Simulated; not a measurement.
# C5H5BClF: results and run times by method

C5H5BClF (SMILES C#CCC=CB(F)Cl) has 13 atoms, and is taken here as neutral and with spin multiplicity 1. A run at the CCSD(T)/def2-SVP level (141 basis functions) took 46 s, on 4 threads of an Arm Neoverse N1.

Neighbour distances include: B–Cl 1.78 Å, B–F 1.33 Å, C–C 1.21 to 1.51 Å, B–C 1.54 Å. Single points, run with an electronic-structure code. Hardware for each run: 4 threads of an Arm Neoverse N1.

| Method | Basis | Energy (hartree) | Correlation energy (hartree) | Wall time | Notes |
| --- | --- | --- | --- | --- | --- |
| MP2 | def2-TZVPP (329 functions) | −777.34936 | −1.31113 | 17 s | 12 frozen orbitals |
| CCSD(T) | def2-SVP (141 functions) | −776.65454 | −1.13590 | 46 s | 12 frozen orbitals |

No cost ratio is given, since the runs differ in settings.

Another geometry was used too. Neighbour distances include: B–Cl 1.72 Å, B–F 1.33 Å, C–C 1.20 to 1.50 Å, B–C 1.54 Å. Single point, computed with an electronic-structure code. Settings: def2-SVP (141 functions); no search from other starts. r²SCAN-D4 took 2.9 s on 4 threads of an Arm Neoverse N1. Result: energy −777.86147 hartree.

The CCSD(T)/def2-SVP run was launched with `dft run input.yaml --threads 4 --pin off --max-ram 7830MiB --events-out events.jsonl --progress --plain --runs-dir runs`.

Times are wall-clock times, each measured once on a host shared with other jobs, which makes it rough. The program was a development build of December 2026, and later builds may differ in speed. Unless noted, its times include a search for a lower state from other starts. Results belong to these settings; their convergence is not shown here.
